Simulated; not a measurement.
# NaLi3F4: results and run times by method

The system is a periodic cell of composition NaLi3F4. A run at the HSE06 level (64 atoms, 1×1×1 k mesh) took 12 s, on one NVIDIA GB300 GPU and 8 threads of an Arm Neoverse V2.

Cell: 64 atoms, space group C2, edges of 8.400 Å, angles of 90°, 9.26 Å³ per atom. Single point with forces, populations and analysis of states, run with an electronic-structure code. Settings: plane waves to 420 eV with PAW; a 1×1×1 k mesh; no spin polarisation. HSE06 took 12 s on one NVIDIA GB300 GPU and 8 threads of an Arm Neoverse V2. Result: gap 10.13 eV, largest force 0.041 eV/Å.

Starting cell: 64 atoms, edges of 8.326 Å, angles of 90°, 9.02 Å³ per atom. Relaxation of the atoms and part of the cell, run with an electronic-structure code. Further output: populations. Settings: plane waves to 420 eV with PAW; a 1×1×1 shifted k mesh; no spin polarisation; symmetry off. PBEsol took 7.2 s on one NVIDIA GB300 GPU and 8 threads of an Arm Neoverse V2. Result: relaxed volume 9.26 Å³/atom, gap 8.20 eV.

The HSE06 run was launched with `dft run in.yaml --threads 8 --pin off --max-ram 76000MiB --runs-dir r --events-out ev --progress --plain --backend cuda --devices 0,`.

Each time is the wall time of a single run on a host shared with other jobs, which makes it rough. Other jobs may have used the GPU too. The times of the program are those of a development build of December 2026. Gaps are read on the k mesh, which can miss the band edges. The 1×1×1 mesh is coarse, and a denser one would cost more. The results hold for the settings shown, and need not be converged.
